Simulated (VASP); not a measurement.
GeBr3: results and run times by method

The system is a crystal of composition GeBr3. A relaxation of cell and atoms at the r²SCAN level (4 atoms, 6×6×4 k mesh) needed 15 min in VASP, with 1 MPI rank on an AMD EPYC (Zen 5).

Starting cell: 4 atoms, space group P6/mmm, edges of 4.962, 4.962 and 5.237 Å, angles of 90°, 90° and 120°, 27.92 Å³ per atom. Relaxations of cell and atoms, computed with VASP 6.6.1. Settings: a 6×6×4 k mesh; no spin polarisation.

Method  Basis                   Relaxed volume (Å³/atom)  Gap (eV)  Wall time  Hardware
PBE     PAW (Br, Ge_d), 500 eV  31.48                     none      1.8 min    1 MPI rank, Intel Xeon
r²SCAN  PAW (Br, Ge_d), 550 eV  30.61                     none      15 min     1 MPI rank, AMD EPYC (Zen 5)

No ratio is drawn from the two times, since the runs differ in hardware and settings. The time of r²SCAN includes a first relaxation with PBE, which took 2.1 min.

Each step of the r²SCAN run was launched with:
    mpirun -np 1 vasp_std > vasp.out

Times are wall-clock times, each measured once on a shared host, where other jobs can slow it. Results belong to these settings; their convergence is not shown here.
